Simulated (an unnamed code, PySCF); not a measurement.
# The cost of calculations on C3H5FS

C3H5FS (SMILES CC(=S)CF) has 10 atoms, and is taken here as neutral and with spin multiplicity 1. A run at the CCSD(T)/def2-TZVPP level (236 basis functions) took 1.8 min in the unnamed code, on 4 threads of an Arm Neoverse V2.

Neighbour distances: C–S 1.62 Å, C–F 1.38 Å, C–C 1.48 to 1.50 Å, C–H 1.09 to 1.10 Å. Single points, computed with the unnamed code. Hardware for each run: 4 threads of an Arm Neoverse V2.

| Method | Basis | Energy (hartree) | Correlation energy (hartree) | HOMO–LUMO gap (eV) | Dipole (D) | Wall time | Notes |
| --- | --- | --- | --- | --- | --- | --- | --- |
| PBE-D4 | def2-TZVPP (236 functions) | −615.02404 | – | 2.31 | 1.11 | 1.9 s | also forces |
| r²SCAN-D4 | def2-TZVPP (236 functions) | −615.30148 | – | 2.66 | 1.21 | 3.8 s | also forces |
| PBE0-D4 | def2-TZVPP (236 functions) | −615.06744 | – | 4.46 | – | 2.2 s |  |
| ωB97M-V | def2-TZVPP (236 functions) | −615.33530 | – | 8.83 | 1.01 | 8.5 s | also forces |
| ωB97X-V | def2-TZVPP (236 functions) | −615.31060 | – | 9.03 | – | 6.0 s |  |
| B2PLYP | def2-TZVPP (236 functions) | −615.15149 | – | – | – | 4.6 s | 9 frozen orbitals |
| MP2 | def2-QZVPP (448 functions) | −614.57028 | −0.99109 | – | – | 19 s | 9 frozen orbitals |
| CCSD(T) | def2-TZVPP (236 functions) | −614.55800 | −0.99965 | – | – | 1.8 min | 9 frozen orbitals |

On like hardware and at like settings, r²SCAN-D4/def2-TZVPP took about 2.0 times as long as PBE-D4/def2-TZVPP, and ωB97M-V/def2-TZVPP about 4.5 times. No ratio to PBE-D4/def2-TZVPP is drawn for the other higher levels, since the runs differ in settings.

Another geometry was used too. Neighbour distances: C–S 1.62 Å, C–F 1.37 Å, C–C 1.48 to 1.50 Å, C–H 1.09 to 1.10 Å. NMR calculations, computed with PySCF 2.14.0 (with in-house routines). Settings: density fitting. Each one ran with 1 thread of an AMD EPYC 7B13 (Zen 3).

| Method | Basis | Mean C shielding (ppm) | Mean H shielding (ppm) | HOMO–LUMO gap (eV) | Notes |
| --- | --- | --- | --- | --- | --- |
| PW91 | pcSseg-1 (117 functions) | 43.2 | 27.34 | 2.28 | also field gradients and a triplet excitation |
| X3LYP | def2-SVP (99 functions) | 62.6 | 27.82 | 4.14 |  |

The CCSD(T)/def2-TZVPP run was launched with `dft run in.yaml --threads 4 --pin off --events-out ev --progress --plain --max-ram 10444MiB`.

Each time is the wall time of a single run on a shared host, where other jobs can slow it. The times of the unnamed code are those of a development build of December 2026. Unless noted, its times include a search for a lower state from other starts. Results belong to these settings; their convergence is not shown here.
